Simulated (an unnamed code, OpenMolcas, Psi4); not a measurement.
HfH4O4 at 12 levels of theory: results, times and hardware

HfH4O4 has 9 atoms, and is taken here with a charge of +1 and with spin multiplicity 2.

Neighbour distances: Hf–O 1.93 Å, O–H 0.95 Å. Single points, run with Psi4 1.11. Settings: def2-SVP (108 functions); unrestricted; core potential.

Method  Energy (hartree)  Correlation energy (hartree)  Wall time  Hardware                                       Notes
PBE     −350.69809        –                             77 s       1 thread, Intel Xeon 6975P-C (Granite Rapids)  also forces
TPSS    −351.02526        –                             3.5 min    1 thread, AMD EPYC 9R45 (Zen 5)                also forces
r²SCAN  −350.85899        –                             3.1 min    1 thread, AMD EPYC 9R45 (Zen 5)
HF      −348.91472        –                             12 s       1 thread, Intel Xeon 6975P-C (Granite Rapids)  also forces
B3LYP   −350.98931        –                             57 s       1 thread, AMD EPYC 9R45 (Zen 5)                also forces
M06-2X  −350.71779        –                             3.7 min    1 thread, AMD EPYC 9R45 (Zen 5)                also forces
PBE0    −350.62992        –                             69 s       1 thread, AMD EPYC 9R45 (Zen 5)                also forces
B2PLYP  −350.56785        –                             52 s       1 thread, AMD EPYC 9R45 (Zen 5)                4 frozen orbitals; density fitting for correlation
MP2     −349.84807        −0.93336                      12 s       1 thread, Intel Xeon 6975P-C (Granite Rapids)  4 frozen orbitals
MP3     −349.84618        −0.93146                      31 s       1 thread, Intel Xeon 6975P-C (Granite Rapids)  4 frozen orbitals

With matching settings and hardware, B3LYP took about 0.28 times as long as TPSS. A ratio under one can come from fewer iterations or a quieter host. No ratio to TPSS is drawn for some of the others, since the runs differ in hardware or settings.

The geometry is the same as above. Single points, run with the unnamed code. Settings: def2-SVP (108 functions); unrestricted; core potential. Hardware for each run: 1 thread of an Intel Xeon Platinum 8375C (Ice Lake).

Method   Energy (hartree)  Correlation energy (hartree)  Notes
PBE      −350.69809        –
r²SCAN   −350.85884        –
HF       −348.91472        –
MP2      −349.84807        −0.93336                      4 frozen orbitals
CCSD(T)  −349.90320        −0.98848                      4 frozen orbitals

No ratio to PBE is drawn for r²SCAN, MP2 or CCSD(T), because of different settings or searches for a lower state. MP2 gives 94 % of the correlation energy of CCSD(T). The T1 diagnostic reaches 0.061, so coupled cluster is less dependable here than usual.

The geometry is the same as above. Single points, run with OpenMolcas 26.06. Settings: def2-SVP (108 functions); unrestricted; core potential. Each one ran with 1 thread of an AMD EPYC 9R45 (Zen 5).

Method  Energy (hartree)
SVWN5   −348.72577
r²SCAN  −350.85878
HF      −348.91472
PBE0    −350.62992

The CCSD(T) run was launched with:
    dft run molecule.yaml --threads 1 --pin off --max-ram 3480MiB --events-out events.jsonl --progress --plain --runs-dir runs

Times are wall-clock times, each measured once on a shared host, where other jobs can slow it. The unnamed code was a development build of December 2026. The results hold for the settings shown, and need not be converged.
